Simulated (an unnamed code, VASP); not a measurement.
# Timings for RuNi3: PBE and r²SCAN

The system is a crystal of composition RuNi3. A relaxation of cell and atoms at the r²SCAN level (4 atoms, 4×4×4 k mesh) finished in 26 s in the unnamed code, on 1 thread of an AMD EPYC 7B13 (Zen 3).

Starting cell: 4 atoms, space group Pm-3m, edges of 3.762 Å, angles of 90°, 13.31 Å³ per atom. Relaxation of cell and atoms, run with the unnamed code. Settings: plane waves to 500 eV with PAW; a 4×4×4 k mesh; no spin polarisation. r²SCAN took 26 s on 1 thread of an AMD EPYC 7B13 (Zen 3). Result: relaxed volume 21.73 Å³/atom, no gap.

Starting cell: 4 atoms, space group Pm-3m, edges of 3.609 Å, angles of 90°, 11.75 Å³ per atom. Relaxation of cell and atoms, run with VASP 6.6.1. Further output: populations. Settings: plane waves to 600 eV with PAW (Ni, Ru_pv); a 12×12×12 k mesh; spin-polarised; PBE+U (U = 3 eV on Ru). Result: relaxed volume 11.58 Å³/atom, no gap.

The r²SCAN run was launched with `dft run input.yaml --threads 1 --pin off --max-ram 2560MiB --backend cpu --events-out ev --progress --plain --runs-dir out`.

Times are wall-clock times, each measured once on a host shared with other jobs, which makes it rough. The unnamed code was a development build of December 2026, and later builds may differ in speed. Results belong to these settings; their convergence is not shown here.
